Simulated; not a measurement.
# The cost of calculations on ZnAl4

ZnAl4 has 5 atoms, and is taken here with a charge of +1 and with spin multiplicity 2. A run at the MP2/def2-TZVP level (196 basis functions) took 11 s, on 4 threads of an Arm Neoverse V2, building on an earlier run. Every run below took under a minute.

Neighbour distances: Zn–Al 2.47 to 2.63 Å, Al–Al 2.52 to 2.82 Å. Single points, run with an electronic-structure code. Settings: def2-TZVP (196 functions); unrestricted; no search from other starts; started from an earlier run. Each run used 4 threads of an Arm Neoverse V2.

| Method | Energy (hartree) | Correlation energy (hartree) | Wall time | Notes |
| --- | --- | --- | --- | --- |
| PBE-D4 | −2748.08507 | – | 6.0 s | also forces |
| revPBE-D4 | −2748.56649 | – | 5.5 s |  |
| r²SCAN-D4 | −2748.73806 | – | 53 s |  |
| CAM-B3LYP-D4 | −2748.94522 | – | 34 s |  |
| PBE0-D4 | −2748.16575 | – | 21 s |  |
| r²SCAN0-D4 | −2748.67092 | – | 50 s |  |
| MP2 | −2745.82856 | −0.62740 | 11 s | 29 frozen orbitals |

No ratio to PBE-D4 is drawn for the higher levels, since the runs differ in settings. ⟨S²⟩ of the unrestricted determinant reaches 2.11, against 0.75 for a pure spin state.

The MP2 run was launched with `dft run in.yaml --threads 4 --pin off --events-out ev --progress --plain --max-ram 4787MiB`.

Times are wall-clock times, each measured once on a host shared with other jobs, which makes it rough. The program was a development build of December 2026, and later builds may differ in speed. The results hold for the settings shown, and need not be converged.
